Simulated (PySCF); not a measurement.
# How long does PBE0 take for C6H2N2O?

C6H2N2O (SMILES C#CC#Cc1ncno1) has 11 atoms, and is taken here as neutral and with spin multiplicity 1. A TDDFT calculation at the PBE0/def2-SVPD level (199 basis functions) took 33 s in PySCF, on 1 thread of an Intel Xeon Platinum 8259CL (Cascade Lake). Every run below took under a minute.

Neighbour distances include: N–O 1.35 Å, C–O 1.35 Å, C–N 1.30 to 1.35 Å, C–C 1.21 to 1.40 Å. TDDFT calculations with polarisability, run with PySCF 2.14.0 (with in-house routines). Settings: density fitting. Each one ran with 1 thread of an Intel Xeon Platinum 8259CL (Cascade Lake).

| Method | Basis | Lowest singlet excitation (eV) | HOMO–LUMO gap (eV) | Wall time | Notes |
| --- | --- | --- | --- | --- | --- |
| BLYP | 3-21G (85 functions) | 3.80 | 3.59 | 8.4 s | 1 singlet; Tamm–Dancoff |
| PBE0 | def2-SVPD (199 functions) | 4.06 | 5.20 | 33 s | 6 singlets and 2 triplets |

No ratio is drawn from the two times, since the runs differ in settings.

Each time is the wall time of a single run on a host shared with other jobs, which makes it rough. The results hold for the settings shown, and need not be converged.
